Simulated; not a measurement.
# Timings for CH5BFNO: PBE, CCSD(T) and more

CH5BFNO (SMILES OCNBF) has 10 atoms, and is taken here as neutral and with spin multiplicity 1. A run at the CCSD(T)/def2-TZVPP level (225 basis functions) finished in 72 s, on 4 threads of an Arm Neoverse V2. Every run below took under five minutes.

Neighbour distances include: C–O 1.41 Å, B–F 1.34 Å, C–N 1.42 Å, B–N 1.39 Å. Single points, computed with an electronic-structure code. Hardware for each run: 4 threads of an Arm Neoverse V2.

| Method | Basis | Energy (hartree) | Correlation energy (hartree) | HOMO–LUMO gap (eV) | Dipole (D) | Wall time | Notes |
| --- | --- | --- | --- | --- | --- | --- | --- |
| PBE-D4 | def2-TZVPP (225 functions) | −295.66853 | – | 6.13 | 3.11 | 1.4 s | also forces |
| r²SCAN-D4 | def2-TZVPP (225 functions) | −295.85132 | – | 6.94 | 3.15 | 2.5 s | also forces |
| B3LYP-D4 | def2-TZVPP (225 functions) | −296.02065 | – | 8.11 | 3.20 | 2.2 s | also forces |
| PBE0-D4 | def2-TZVPP (225 functions) | −295.68292 | – | 8.66 | – | 1.4 s |  |
| ωB97X-V | def2-TZVPP (225 functions) | −295.90715 | – | 13.13 | – | 3.9 s |  |
| B2PLYP | def2-TZVPP (225 functions) | −295.79715 | – | – | – | 2.7 s | 5 frozen orbitals |
| MP2 | def2-QZVPP (435 functions) | −295.49535 | −1.04389 | – | – | 11 s | 5 frozen orbitals |
| CCSD(T) | def2-TZVPP (225 functions) | −295.46532 | −1.02767 | – | – | 72 s | 5 frozen orbitals |

On like hardware and at like settings, r²SCAN-D4/def2-TZVPP took about 1.8 times as long as PBE-D4/def2-TZVPP, and B3LYP-D4/def2-TZVPP about 1.5 times. No ratio to PBE-D4/def2-TZVPP is drawn for the other higher levels, since the runs differ in settings.

The CCSD(T)/def2-TZVPP run was launched with `dft run in.yaml --threads 4 --pin off --events-out ev --progress --plain --max-ram 10444MiB`.

Times are wall-clock times, each measured once on a shared host, where other jobs can slow it. The times of the program are those of a development build of December 2026. Unless noted, its times include a search for a lower state from other starts. Results belong to these settings; their convergence is not shown here.
